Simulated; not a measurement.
# C10H8CrO3S at 6 levels of theory: results, times and hardware

C10H8CrO3S has 23 atoms, and is taken here with a charge of +1 and with spin multiplicity 2. A run at the PBE-QIDH/def2-TZVP level (533 basis functions) took 17 s, on one NVIDIA H100 GPU and 2 threads of an AMD EPYC 7R13 (Zen 3), building on an earlier run. Every run below took under a minute.

Neighbour distances include: Cr–C 1.83 to 2.25 Å, C–S 1.77 to 1.82 Å, C–O 1.17 Å, C–C 1.42 to 1.43 Å. Single points, run with an electronic-structure code. Settings: def2-TZVP (533 functions); unrestricted; no search from other starts; density fitting. Each one ran with one NVIDIA H100 GPU and 2 threads of an AMD EPYC 7R13 (Zen 3).
- LDA (started from an earlier run): 6.5 s; energy −2045.61476 hartree
- PBE-D4 (started from an earlier run): 4.7 s; energy −2053.24425 hartree
- r²SCAN-D4 (started from an earlier run): 6.5 s; energy −2053.94067 hartree
- PBE0-D4: 7.5 s; energy −2053.24205 hartree
- r²SCANh-D4 (started from an earlier run): 12 s; energy −2053.86649 hartree
- PBE-QIDH (23 frozen orbitals; started from an earlier run): 17 s; energy −2052.89360 hartree

No ratio to PBE-D4 is drawn for the higher levels, because of different settings or a start from an earlier run.

The PBE-QIDH run was launched with `dft run in.yaml --threads 2 --pin off --events-out ev --progress --plain --max-ram 22528MiB --backend cuda --devices 0, --max-vram 18GiB`.

Each time is the wall time of a single run on a host shared with other jobs, which makes it rough. Other jobs may have used the GPU too. The times of the program are those of a development build of December 2026. The results hold for the settings shown, and need not be converged.
